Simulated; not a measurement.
# How long does PBE0 take for ReNH2O3?

ReNH2O3 has 7 atoms, and is taken here with a charge of −1 and with spin multiplicity 2. A run at the PBE0-D4/def2-TZVPD level (218 basis functions) took 5.0 s, on 4 threads of an Arm Neoverse V2, building on an earlier run. Every run below took under ten seconds.

Neighbour distances: Re–O 1.71 Å, Re–N 1.92 Å, N–H 1.02 Å. Single points, run with an electronic-structure code. Settings: def2-TZVPD (218 functions); unrestricted; no search from other starts; core potential; started from an earlier run. Hardware for each run: 4 threads of an Arm Neoverse V2.
- PBE-D4: 6.0 s; energy −360.00916 hartree
- r²SCAN-D4: 9.0 s; energy −360.14344 hartree
- PBE0-D4: 5.0 s; energy −359.90870 hartree

No ratio to PBE-D4 is drawn for r²SCAN-D4 or PBE0-D4, because of a start from an earlier run. The highest filled level lies above zero in at least one run, where the extra charge is then held only by the finite basis.

The PBE0-D4 run was launched with `dft run in.yaml --threads 4 --pin off --events-out ev --progress --plain --max-ram 3916MiB`.

Times are wall-clock times, each measured once on a shared host, where other jobs can slow it. The times of the program are those of a development build of December 2026. The results hold for the settings shown, and need not be converged.
